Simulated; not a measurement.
# Be10: results and run times by method

Be10 has 10 atoms, and is taken here with a charge of +1 and with spin multiplicity 2. A run at the MP2/def2-TZVP level (190 basis functions) finished in 6.0 s, on 4 threads of an Arm Neoverse V2, building on an earlier run. Every run below took under a minute.

Neighbour distances: Be–Be 2.09 to 2.31 Å. Single points, run with an electronic-structure code. Settings: def2-TZVP (190 functions); unrestricted; no search from other starts; started from an earlier run. Each one ran with 4 threads of an Arm Neoverse V2.

| Method | Energy (hartree) | Correlation energy (hartree) | Wall time | Notes |
| --- | --- | --- | --- | --- |
| BLYP | −146.99464 | – | 4.6 s |  |
| PBE | −146.81516 | – | 4.7 s | also forces |
| r²SCAN | −147.02142 | – | 23 s |  |
| HF | −145.91247 | – | 6.5 s |  |
| PBE0 | −146.85319 | – | 14 s |  |
| PBE-QIDH | −146.86311 | – | 19 s | no frozen orbitals |
| MP2 | −146.65344 | −0.74097 | 6.0 s | no frozen orbitals |

No ratio to PBE is drawn for the higher levels, since the runs differ in settings. ⟨S²⟩ of the unrestricted determinant reaches 1.87, against 0.75 for a pure spin state.

The MP2 run was launched with `dft run in.yaml --threads 4 --pin off --events-out ev --progress --plain --max-ram 4787MiB`.

Times are wall-clock times, each measured once on a host shared with other jobs, which makes it rough. The program was a development build of December 2026, and later builds may differ in speed. Results belong to these settings; their convergence is not shown here.
